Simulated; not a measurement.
# What PBEsol and HSE06 cost for Ga48BiO71

The system is a supercell of composition Ga48BiO71 with a charge of −1 per cell. A run at the HSE06 level (120 atoms, 1×1×1 shifted k mesh) took 56 s, on one NVIDIA GB200 GPU and 8 threads of an Arm Neoverse V2. Every run below took under a minute.

Cell: 120 atoms, edges of 12.277, 9.142 and 11.621 Å, angles of 90°, 103.7° and 90°, 10.56 Å³ per atom. Single point with forces, populations and analysis of states, computed with an electronic-structure code. Settings: plane waves to 420 eV with PAW; a 1×1×1 shifted k mesh; no spin polarisation; symmetry off. HSE06 took 56 s on one NVIDIA GB200 GPU and 8 threads of an Arm Neoverse V2. Result: gap 2.30 eV, largest force 0.388 eV/Å.

Starting cell: 120 atoms, edges of 12.277, 9.142 and 11.621 Å, angles of 90°, 103.7° and 90°, 10.56 Å³ per atom. Its atoms' positions may differ from those above. Relaxation of the atoms, computed with an electronic-structure code. Further output: populations. Settings: plane waves to 420 eV with PAW; a 1×1×1 shifted k mesh; no spin polarisation; symmetry off. PBEsol took 14 s on one NVIDIA GB200 GPU and 8 threads of an Arm Neoverse V2. Result: gap 1.23 eV.

The HSE06 run was launched with `dft run in.yaml --threads 8 --pin off --max-ram 118750MiB --runs-dir r --events-out ev --progress --plain --backend cuda --devices 0, --max-vram 170GiB`.

Times are wall-clock times, each measured once on a shared host, where other jobs can slow it. Other jobs may have used the GPU too. The program was a development build of December 2026, and later builds may differ in speed. Gaps lie between the cell's highest filled and lowest empty level on the k mesh. Results belong to these settings; their convergence is not shown here.
